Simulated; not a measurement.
# What PBE and CCSD(T) cost for NaF2

NaF2 has 3 atoms, and is taken here with a charge of −1 and with spin multiplicity 5, which need not be its ground state. A run at the CCSD(T)/def2-TZVPPD level (115 basis functions) needed 6.5 s, on 4 threads of an Intel Xeon 6975P-C (Granite Rapids), building on an earlier run.

No bond of normal length joins Na, F and F, which come within 4.09 Å. Single points, run with an electronic-structure code. Settings: unrestricted; no search from other starts. Hardware for each run: 4 threads of an Intel Xeon 6975P-C (Granite Rapids).

| Method | Basis | Energy (hartree) | Correlation energy (hartree) | Wall time | Notes |
| --- | --- | --- | --- | --- | --- |
| LDA | def2-TZVPD (115 functions) | −359.63512 | – | 1.6 s | started from an earlier run |
| PBE-D4 | def2-TZVPD (115 functions) | −361.49808 | – | 3.2 s | started from an earlier run |
| r²SCAN-D4 | def2-TZVPD (115 functions) | −361.69563 | – | 2.0 s | started from an earlier run |
| HF | STO-3G (19 functions) | −354.90039 | – | 0.10 s |  |
| B3LYP-D4 | def2-TZVPD (115 functions) | −361.82689 | – | 3.4 s | started from an earlier run |
| HSE06-D4 | def2-TZVPD (115 functions) | −361.51205 | – | 1.6 s | started from an earlier run |
| ωB97M-V | def2-TZVPD (115 functions) | −361.73371 | – | 6.0 s | started from an earlier run |
| MP2 | def2-TZVPD (115 functions) | −361.22632 | −0.56425 | 3.4 s | 3 frozen orbitals; started from an earlier run |
| RPA@PBE | def2-TZVPD (115 functions) | −361.57523 | −0.93582 | 4.3 s | 3 frozen orbitals; started from an earlier run |
| CCSD(T) | def2-TZVPPD (115 functions) | −361.26691 | −0.60484 | 6.5 s | 3 frozen orbitals; started from an earlier run |

No ratio to PBE-D4/def2-TZVPD is drawn for the higher levels, because of different settings or a start from an earlier run. The highest filled level lies above zero in at least one run, where the extra charge is then held only by the finite basis.

The CCSD(T)/def2-TZVPPD run was launched with `dft run in.yaml --threads 4 --pin off --events-out ev --progress --plain --max-ram 3916MiB`.

Each time is the wall time of a single run on a host shared with other jobs, which makes it rough. The times of the program are those of a development build of December 2026. Results belong to these settings; their convergence is not shown here.
